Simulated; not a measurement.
# Timings for SiPNH3: HF and r²SCAN

SiPNH3 (SMILES N1[SiH]P1) has 6 atoms, and is taken here as neutral and with spin multiplicity 2. A run at the r²SCAN-D4/def2-SVP level (65 basis functions) took 9.7 s, on 1 thread of an Intel Xeon at 2.5 GHz (Skylake/Cascade Lake). Every run below took under ten seconds.

Neighbour distances include: Si–P 2.27 Å, P–N 1.73 Å, Si–N 1.76 Å, P–H 1.41 Å. Single points, computed with an electronic-structure code. Settings: unrestricted. Each one ran with 1 thread of an Intel Xeon at 2.5 GHz (Skylake/Cascade Lake).
- r²SCAN-D4 (def2-SVP, 65 functions; no search from other starts): 9.7 s; energy −687.01042 hartree
- HF (STO-3G, 26 functions): 1.8 s; energy −677.90746 hartree

No cost ratio is given, since the runs differ in settings. A busy host probably lengthened the run of r²SCAN-D4/def2-SVP.

The r²SCAN-D4/def2-SVP run was launched with `dft run input.yaml --threads 1 --pin off --max-ram 2610MiB --events-out events.jsonl --progress --plain --runs-dir runs`.

Times are wall-clock times, each measured once on a host shared with other jobs, which makes it rough. The times of the program are those of a development build of December 2026. Unless noted, its times include a search for a lower state from other starts. The results hold for the settings shown, and need not be converged.
